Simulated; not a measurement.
# What HF and r²SCAN cost for C2HBSn

C2HBSn (SMILES [Sn][B]1[C][CH]1) has 5 atoms, and is taken here as neutral and with spin multiplicity 3, which need not be its ground state. A run at the r²SCAN-D4/def2-SVP level (73 basis functions) finished in 4.5 s, on 1 thread of an Arm Neoverse V2.

Neighbour distances: B–Sn 2.16 Å, C–C 1.29 Å, B–C 1.53 to 1.63 Å, C–H 1.07 Å. Single points, run with an electronic-structure code. Settings: unrestricted. Hardware for each run: 1 thread of an Arm Neoverse V2.

| Method | Basis | Energy (hartree) | Wall time | Notes |
| --- | --- | --- | --- | --- |
| r²SCAN-D4 | def2-SVP (73 functions) | −315.73975 | 4.5 s | no search from other starts; core potential |
| HF | STO-3G (43 functions) | −6062.84863 | 2.9 s |  |

No ratio is drawn from the two times, since the runs differ in settings.

The r²SCAN-D4/def2-SVP run was launched with `dft run input.yaml --threads 1 --pin off --max-ram 2610MiB --events-out events.jsonl --progress --plain --runs-dir runs`.

Each time is the wall time of a single run on a host shared with other jobs, which makes it rough. The times of the program are those of a development build of December 2026. Unless noted, its times include a search for a lower state from other starts. The results hold for the settings shown, and need not be converged.
